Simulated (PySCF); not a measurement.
# GaClF: results and run times by method

GaClF (SMILES FCl.[Ga+]) has 3 atoms, and is taken here with a charge of +1 and with spin multiplicity 1. A run at the PBE0-D3(BJ)/def2-QZVP level (202 basis functions) needed 5.2 s in PySCF, on 1 thread of an Intel Xeon Platinum 8259CL (Cascade Lake).

Neighbour distances: Cl–F 1.69 Å. No bond of normal length joins ClF and Ga, which come within 2.24 Å. Single points, computed with PySCF 2.14.0 (with in-house routines). Settings: density fitting. Each one ran with 1 thread of an Intel Xeon Platinum 8259CL (Cascade Lake).

| Method | Basis | Energy (hartree) | HOMO–LUMO gap (eV) | Wall time |
| --- | --- | --- | --- | --- |
| PBE-D3(BJ) | def2-TZVP (116 functions) | −2484.05476 | 2.54 | 5.8 s |
| HF | def2-TZVP (116 functions) | −2481.92722 | 12.57 | 0.90 s |
| PBE0-D3(BJ) | def2-QZVP (202 functions) | −2484.17829 | 5.35 | 5.2 s |

No ratio to PBE-D3(BJ)/def2-TZVP is drawn for PBE0-D3(BJ)/def2-QZVP, since the runs differ in settings.

Each time is the wall time of a single run on a host shared with other jobs, which makes it rough. The results hold for the settings shown, and need not be converged.
